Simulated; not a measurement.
Timings for C4H9NSeSi: LDA, CCSD(T) and more

C4H9NSeSi (SMILES C=C([SiH3])CC(N)=[Se]) has 16 atoms, and is taken here as neutral and with spin multiplicity 1. A run at the CCSD(T)/def2-TZVPP level (371 basis functions) needed 30 s, on one NVIDIA H100 GPU and 2 threads of an AMD EPYC 7R13 (Zen 3). Every run below took under a minute.

Neighbour distances include: C–Se 1.79 Å, Si–C 1.88 Å, C–N 1.33 Å, C–C 1.33 to 1.51 Å. Single points, computed with an electronic-structure code. Each one ran with one NVIDIA H100 GPU and 2 threads of an AMD EPYC 7R13 (Zen 3).

Method      Basis                       Energy (hartree)  Correlation energy (hartree)  HOMO–LUMO gap (eV)  Dipole (D)  Wall time  Notes
LDA         def2-TZVPP (371 functions)  −2897.20603       –                             2.48                –           4.3 s
BLYP-D4     def2-TZVPP (371 functions)  −2903.67621       –                             2.51                –           7.5 s
B97M-V      def2-TZVPP (371 functions)  −2903.18895       –                             3.01                –           8.5 s
r²SCAN-D4   def2-TZVPP (371 functions)  −2903.54529       –                             2.88                4.73        9.0 s      also forces
HSE06-D4    def2-TZVPP (371 functions)  −2903.03832       –                             3.73                –           10 s
PBE0-D4     def2-TZVPP (371 functions)  −2903.05498       –                             4.51                –           5.5 s
r²SCANh-D4  def2-TZVPP (371 functions)  −2903.53028       –                             3.61                –           6.0 s
B2PLYP      def2-TZVPP (371 functions)  −2903.01642       –                             –                   –           9.5 s      19 frozen orbitals
MP2         def2-QZVPP (714 functions)  −2901.69301       −1.62536                      –                   –           17 s       19 frozen orbitals
RPA@PBE     def2-TZVPP (371 functions)  −2901.96281       −2.04901                      –                   –           7.0 s      19 frozen orbitals
CCSD(T)     def2-TZVPP (371 functions)  −2901.37040       −1.36836                      –                   –           30 s       19 frozen orbitals

No ratio to LDA/def2-TZVPP is drawn for the higher levels, because of different settings or a GPU on a shared host.

The CCSD(T)/def2-TZVPP run was launched with:
    dft run in.yaml --threads 2 --pin off --events-out ev --progress --plain --max-ram 32768MiB --backend cuda --devices 0, --max-vram 18GiB

Times are wall-clock times, each measured once on a host shared with other jobs, which makes it rough. Other jobs may have used the GPU too. The times of the program are those of a development build of December 2026. Unless noted, its times include a search for a lower state from other starts. The results hold for the settings shown, and need not be converged.
